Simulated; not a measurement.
Ni10 at 2 levels of theory: results, times and hardware

The system is an interface cell of composition Ni10. A relaxation of the atoms and part of the cell at the r²SCAN level (10 atoms, 16×16×6 k mesh) took 5.7 min, on 8 threads of an AMD EPYC 9R45 (Zen 5).

Starting cell: 10 atoms, edges of 2.461, 4.263 and 10.975 Å, angles of 90°, 90° and 106.8°. Relaxation of the atoms and part of the cell, run with an electronic-structure code. Further output: populations and fields on a grid. Settings: plane waves to 500 eV with PAW (an earlier set); a 16×16×6 k mesh; spin-polarised. r²SCAN took 5.7 min on 8 threads of an AMD EPYC 9R45 (Zen 5). Result: no gap, net moment 7.51 μB.

Another structure of this composition, at the start: 10 atoms, edges of 2.488, 6.094 and 9.105 Å, angles of 90°. Relaxation of the atoms and part of the cell, run with an electronic-structure code. Further output: populations and fields on a grid. Settings: plane waves to 600 eV with PAW (an earlier set); a 14×6×7 k mesh; spin-polarised. PBE took 23 min on 4 threads of an Intel Xeon 6975P-C (Granite Rapids). Result: no gap, net moment 6.18 μB.

The r²SCAN run was launched with:
    dft run input.yaml --threads 8 --pin off --max-ram 22528MiB --backend cpu --events-out ev --progress --plain --runs-dir out

Each time is the wall time of a single run on a shared host, where other jobs can slow it. The times of the program are those of a development build of December 2026. With spin, its times can include a search for a lower state. Some runs may not have reached the lowest state. Results belong to these settings; their convergence is not shown here.
